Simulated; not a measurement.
# The cost of calculations on Ca31VO32

The system is a supercell of composition Ca31VO32 with a charge of +1 per cell. A run at the HSE06 level (64 atoms, 1×1×1 shifted k mesh) took 28 s, on one NVIDIA GB200 GPU and 8 threads of an Arm Neoverse V2. Every run below took under a minute.

Cell: 64 atoms, edges of 9.535 Å, angles of 90°, 13.55 Å³ per atom. Single point with forces, populations and analysis of states, run with an electronic-structure code. Settings: plane waves to 420 eV with PAW; a 1×1×1 shifted k mesh; no spin polarisation; symmetry off. HSE06 took 28 s on one NVIDIA GB200 GPU and 8 threads of an Arm Neoverse V2. Result: gap 2.59 eV, largest force 0.151 eV/Å.

Starting cell: 64 atoms, edges of 9.535 Å, angles of 90°, 13.55 Å³ per atom. Its atoms' positions may differ from those above. Relaxation of the atoms, computed with an electronic-structure code. Further output: populations. Settings: plane waves to 420 eV with PAW; a 1×1×1 shifted k mesh; spin-polarised; symmetry off. PBEsol took 11 s on one NVIDIA GB200 GPU and 8 threads of an Arm Neoverse V2. Result: gap 0.27 eV, net moment 2.00 μB.

The HSE06 run was launched with `dft run in.yaml --threads 8 --pin off --max-ram 118750MiB --runs-dir r --events-out ev --progress --plain --backend cuda --devices 0, --max-vram 170GiB`.

Times are wall-clock times, each measured once on a host shared with other jobs, which makes it rough. Other jobs may have used the GPU too. The program was a development build of December 2026, and later builds may differ in speed. With spin, its times can include a search for a lower state. Gaps lie between the cell's highest filled and lowest empty level on the k mesh. Results belong to these settings; their convergence is not shown here.
